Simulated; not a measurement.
# How long does HSE06 take for ZnGaNO?

The system is a crystal of composition ZnGaNO. A run at the HSE06 level (8 atoms, 4×4×4 k mesh) took 5.0 min, on 4 threads of an Intel Xeon at 2.5 GHz (Skylake/Cascade Lake). Every run below took under ten minutes.

Cell: 8 atoms, space group Pmc2_1, edges of 3.227, 5.541 and 5.230 Å, angles of 90°, 11.69 Å³ per atom. Single points with forces, stress and bands on a path, run with an electronic-structure code. Settings: no spin polarisation. Each one ran with 4 threads of an Intel Xeon at 2.5 GHz (Skylake/Cascade Lake).

| Method | Basis | k mesh | Gap (eV) | Pressure (GPa) | Largest force (eV/Å) | Wall time | Notes |
| --- | --- | --- | --- | --- | --- | --- | --- |
| PBE | PAW, 420 eV | 8×6×6 | 0.45 | 6.1 | 0.142 | 26 s |  |
| r²SCAN | PAW, 500 eV | 8×6×6 | 0.80 | 0.0 | 0.004 | 40 s | also fields on a grid |
| HSE06 | PAW, 420 eV | 4×4×4 | 1.80 | 0.8 | 0.101 | 5.0 min | also fields on a grid |
| PBE0 | PAW, 420 eV | 4×4×4 | 2.50 | 0.6 | 0.103 | 5.3 min |  |

No ratio to PBE is drawn for r²SCAN, HSE06 or PBE0, since the runs differ in settings.

Starting cell: 8 atoms, space group Pmc2_1, edges of 3.270, 5.613 and 5.298 Å, angles of 90°, 12.16 Å³ per atom. Relaxation of cell and atoms, run with an electronic-structure code. Settings: plane waves to 500 eV with PAW; an 8×4×4 k mesh; no spin polarisation. r²SCAN took 1.7 min on 4 threads of an Intel Xeon at 2.5 GHz (Skylake/Cascade Lake). Result: relaxed volume 11.69 Å³/atom, gap 0.80 eV.

The HSE06 run was launched with `dft run input.yaml --threads 4 --pin off --max-ram 5529MiB --backend cpu --events-out ev --progress --plain --runs-dir out`.

Times are wall-clock times, each measured once on a shared host, where other jobs can slow it. The times of the program are those of a development build of December 2026. Gaps are read on the k mesh, which can miss the band edges. Results belong to these settings; their convergence is not shown here.
